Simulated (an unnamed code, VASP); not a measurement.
NbVTe4: results and run times by method

The system is a crystal of composition NbVTe4. A run at the r²SCAN level (6 atoms, 12×12×2 k mesh) needed 2.7 min in the unnamed code, on 1 thread of an AMD EPYC 9R45 (Zen 5).

Starting cell: 6 atoms, space group P-3m1, edges of 3.729, 3.729 and 14.106 Å, angles of 90°, 90° and 120°, 28.31 Å³ per atom. Relaxation of cell and atoms, run with VASP 6.6.1. Further output: populations. Settings: plane waves to 500 eV with PAW (Nb_sv, Te, V_sv); a 5×5×2 k mesh; spin-polarised; PBE. Result: relaxed volume 27.42 Å³/atom, no gap, net moment 0.88 μB.

Another cell: 6 atoms, space group P-3m1, edges of 3.662, 3.662 and 14.585 Å, angles of 90°, 90° and 120°, 28.23 Å³ per atom. Single point with forces, stress and populations, computed with the unnamed code. Settings: plane waves to 500 eV with PAW; a 12×12×2 k mesh; spin-polarised. r²SCAN took 2.7 min on 1 thread of an AMD EPYC 9R45 (Zen 5). Result: no gap, pressure 0.4 GPa, largest force 0.188 eV/Å, net moment 1.18 μB.

The r²SCAN run was launched with:
    dft run input.yaml --threads 1 --pin off --max-ram 2560MiB --backend cpu --events-out ev --progress --plain --runs-dir out

Each time is the wall time of a single run on a shared host, where other jobs can slow it. The unnamed code was a development build of December 2026, and later builds may differ in speed. With spin, its times can include a search for a lower state. Some runs may not have reached the lowest state. Results belong to these settings; their convergence is not shown here.
